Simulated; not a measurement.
# The cost of calculations on C3H6BFO

C3H6BFO has 12 atoms, and is taken here as neutral and with spin multiplicity 1. A run at the CCSD(T)/def2-TZVPP level (270 basis functions) finished in 3.3 min, on 4 threads of an Arm Neoverse V2.

Neighbour distances include: C–F 1.34 Å, C–O 1.53 Å, B–O 1.65 Å, C–C 1.32 to 1.46 Å. Single points, computed with an electronic-structure code. Each one ran with 4 threads of an Arm Neoverse V2.

| Method | Basis | Energy (hartree) | Correlation energy (hartree) | HOMO–LUMO gap (eV) | Dipole (D) | Wall time | Notes |
| --- | --- | --- | --- | --- | --- | --- | --- |
| BLYP-D4 | def2-TZVPP (270 functions) | −317.84386 | – | 4.66 | – | 1.8 s |  |
| revPBE-D4 | def2-TZVPP (270 functions) | −317.84235 | – | 4.71 | – | 1.8 s |  |
| B97M-V | def2-TZVPP (270 functions) | −317.86874 | – | 5.23 | – | 8.0 s |  |
| r²SCAN-D4 | def2-TZVPP (270 functions) | −317.74915 | – | 5.18 | 1.92 | 4.0 s | also forces |
| CAM-B3LYP-D4 | def2-TZVPP (270 functions) | −317.79111 | – | 9.28 | – | 2.8 s |  |
| HSE06-D4 | def2-TZVPP (270 functions) | −317.54870 | – | 6.12 | – | 2.7 s |  |
| PBE0-D4 | def2-TZVPP (270 functions) | −317.56524 | – | 6.90 | – | 2.4 s |  |
| PBE-QIDH | def2-TZVPP (270 functions) | −317.51122 | – | – | – | 5.0 s | 6 frozen orbitals |
| MP2 | def2-QZVPP (522 functions) | −317.32322 | −1.16586 | – | – | 21 s | 6 frozen orbitals |
| RPA@PBE | def2-TZVPP (270 functions) | −317.80912 | −1.73315 | – | – | 5.0 s | 6 frozen orbitals |
| CCSD(T) | def2-TZVPP (270 functions) | −317.30778 | −1.16451 | – | – | 3.3 min | 6 frozen orbitals |

At the same numerical settings on the same kind of machine, PBE-QIDH/def2-TZVPP took about 2.9 times as long as BLYP-D4/def2-TZVPP, RPA@PBE/def2-TZVPP about 2.9 times and CCSD(T)/def2-TZVPP about 110 times. No ratio to BLYP-D4/def2-TZVPP is drawn for r²SCAN-D4/def2-TZVPP or MP2/def2-QZVPP, since the runs differ in settings.

The CCSD(T)/def2-TZVPP run was launched with `dft run in.yaml --threads 4 --pin off --events-out ev --progress --plain --max-ram 10444MiB`.

Each time is the wall time of a single run on a shared host, where other jobs can slow it. The times of the program are those of a development build of December 2026. Unless noted, its times include a search for a lower state from other starts. The results hold for the settings shown, and need not be converged.
